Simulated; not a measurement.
# Al16SbN15: results and run times by method

The system is a supercell of composition Al16SbN15 with a charge of +1 per cell. A run at the HSE06 level (32 atoms, 1×1×1 shifted k mesh) finished in 30 s, on 8 threads of an Arm Neoverse V1, building on an earlier run.

Cell: 32 atoms, edges of 6.260, 6.260 and 10.035 Å, angles of 90°, 90° and 120°, 10.64 Å³ per atom. Single points with forces, computed with an electronic-structure code. Settings: a 1×1×1 shifted k mesh; spin-polarised; total moment held. Each run used 8 threads of an Arm Neoverse V1.
- LDA (plane waves to 420 eV with PAW (an earlier set)): 3.4 s; gap 0.26 eV, largest force 0.121 eV/Å, net moment 1.00 μB
- PBE (plane waves to 550 eV with PAW (an earlier set)): 4.5 s; gap 0.36 eV, largest force 0.017 eV/Å, net moment 1.00 μB
- r²SCAN (plane waves to 500 eV with PAW (an earlier set)): 7.5 s; gap 0.63 eV, largest force 0.201 eV/Å, net moment 1.00 μB
- HSE06 (plane waves to 420 eV with PAW (an earlier set); started from an earlier run; also populations, field gradients and analysis of states): 30 s; gap 1.24 eV, largest force 0.178 eV/Å, net moment 1.00 μB

No ratio to PBE is drawn for r²SCAN or HSE06, since the runs differ in settings. From LDA to HSE06 the gap goes from 0.26 to 1.24 eV. At one k point in this cell, the results of HSE06 may be off.

The HSE06 run was launched with `dft run input.yaml --threads 8 --pin off --max-ram 18841MiB --backend cpu --events-out ev --progress --plain --runs-dir out`.

Times are wall-clock times, each measured once on a host shared with other jobs, which makes it rough. The program was a development build of December 2026, and later builds may differ in speed. With spin, its times can include a search for a lower state. Gaps lie between the cell's highest filled and lowest empty level on the k mesh. The 1×1×1 mesh is coarse, and a denser one would cost more. Results belong to these settings; their convergence is not shown here.
